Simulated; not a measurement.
# C5H9O: results and run times by method

C5H9O (SMILES [O]C1CCCC1) has 15 atoms, and is taken here as neutral and with spin multiplicity 2. A run at the r²SCAN-D4/def2-SVP level (129 basis functions) finished in 21 s, on 2 threads of an AMD EPYC (Zen 3). Every run below took under a minute.

Neighbour distances: C–O 1.30 Å, C–C 1.52 to 1.58 Å, C–H 1.09 to 1.12 Å. Single points, run with an electronic-structure code. Settings: unrestricted. Hardware for each run: 2 threads of an AMD EPYC (Zen 3).

| Method | Basis | Energy (hartree) | Wall time | Notes |
| --- | --- | --- | --- | --- |
| r²SCAN-D4 | def2-SVP (129 functions) | −270.74224 | 21 s | no search from other starts |
| HF | STO-3G (39 functions) | −266.11287 | 6.9 s |  |

No ratio is drawn from the two times, since the runs differ in settings.

The r²SCAN-D4/def2-SVP run was launched with `dft run input.yaml --threads 2 --pin off --max-ram 4350MiB --events-out events.jsonl --progress --plain --runs-dir runs`.

Times are wall-clock times, each measured once on a host shared with other jobs, which makes it rough. The program was a development build of December 2026, and later builds may differ in speed. Unless noted, its times include a search for a lower state from other starts. The results hold for the settings shown, and need not be converged.
